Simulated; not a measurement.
# What PBE0 and CCSD(T) cost for CH2BFIn

CH2BFIn (SMILES [F][In]1[BH][CH]1) has 6 atoms, and is taken here as neutral and with spin multiplicity 2. A run at the CCSD(T)/def2-SVP level (78 basis functions) needed 39 s, on 1 thread of an Intel Xeon at 2.5 GHz (Skylake/Cascade Lake). Every run below took under a minute.

Neighbour distances include: In–F 1.98 Å, In–C 2.22 Å, In–B 2.74 Å, B–C 1.37 Å. Single points, run with an electronic-structure code. Settings: unrestricted; core potential. Each run used 1 thread of an Intel Xeon at 2.5 GHz (Skylake/Cascade Lake).

| Method | Basis | Energy (hartree) | Correlation energy (hartree) | Dipole (D) | Wall time | Notes |
| --- | --- | --- | --- | --- | --- | --- |
| PBE0 | def2-TZVPD (188 functions) | −353.97984 | – | 2.89 | 23 s | also forces |
| MP2 | def2-TZVPP (171 functions) | −353.16701 | −0.77043 | – | 35 s | 7 frozen orbitals |
| CCSD(T) | def2-SVP (78 functions) | −352.69445 | −0.50772 | – | 39 s | 7 frozen orbitals |

No ratio to PBE0/def2-TZVPD is drawn for MP2/def2-TZVPP or CCSD(T)/def2-SVP, since the runs differ in settings.

The CCSD(T)/def2-SVP run was launched with `dft run input.yaml --threads 1 --pin off --max-ram 2610MiB --events-out events.jsonl --progress --plain --runs-dir runs`.

Times are wall-clock times, each measured once on a shared host, where other jobs can slow it. The program was a development build of December 2026, and later builds may differ in speed. Unless noted, its times include a search for a lower state from other starts. Results belong to these settings; their convergence is not shown here.
